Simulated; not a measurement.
# C9H20N at 9 levels of theory: results, times and hardware

C9H20N (SMILES CCCC[N+]1(C)CCCC1) has 30 atoms, and is taken here with a charge of +1 and with spin multiplicity 1. A run at the RPA@PBE/def2-SVP level (240 basis functions) needed 8.0 s, on 4 threads of an Intel Xeon at 2.6 GHz, building on an earlier run. Every run below took under a minute.

Neighbour distances: C–N 1.49 to 1.54 Å, C–C 1.52 to 1.53 Å, C–H 1.10 to 1.11 Å. Single points, run with an electronic-structure code. Settings: no search from other starts. Hardware for each run: 4 threads of an Intel Xeon at 2.6 GHz.

| Method | Basis | Energy (hartree) | Correlation energy (hartree) | HOMO–LUMO gap (eV) | Wall time | Notes |
| --- | --- | --- | --- | --- | --- | --- |
| PBE-D4 | def2-SVP (240 functions) | −408.68145 | – | 7.34 | 3.1 s | started from an earlier run |
| r²SCAN-D4 | def2-TZVP (430 functions) | −409.42166 | – | 7.99 | 10 s | started from an earlier run |
| HF | 6-31G (130 functions) | −406.52533 | – | 17.12 | 1.4 s |  |
| B3LYP-D4 | 6-31G (130 functions) | −409.46967 | – | 9.57 | 2.8 s |  |
| HSE06 | def2-SVP (240 functions) | −408.71409 | – | – | 7.5 s | also forces |
| PBE0-D4 | def2-SVP (240 functions) | −408.76204 | – | 9.70 | 4.6 s | started from an earlier run |
| B2PLYP | 6-31G (130 functions) | −408.74630 | – | – | 5.5 s | 10 frozen orbitals |
| MP2 | def2-SVP (240 functions) | −407.86315 | −1.45531 | – | 5.5 s | 10 frozen orbitals; started from an earlier run |
| RPA@PBE | def2-SVP (240 functions) | −408.75212 | −2.41650 | – | 8.0 s | 10 frozen orbitals; started from an earlier run |

At the same numerical settings on the same kind of machine, B3LYP-D4/6-31G took about 1.9 times as long as HF/6-31G. No ratio to HF/6-31G is drawn for the other higher levels, since the runs differ in settings.

The RPA@PBE/def2-SVP run was launched with `dft run in.yaml --threads 4 --pin off --events-out ev --progress --plain --max-ram 6963MiB`.

Times are wall-clock times, each measured once on a host shared with other jobs, which makes it rough. The times of the program are those of a development build of December 2026. Results belong to these settings; their convergence is not shown here.
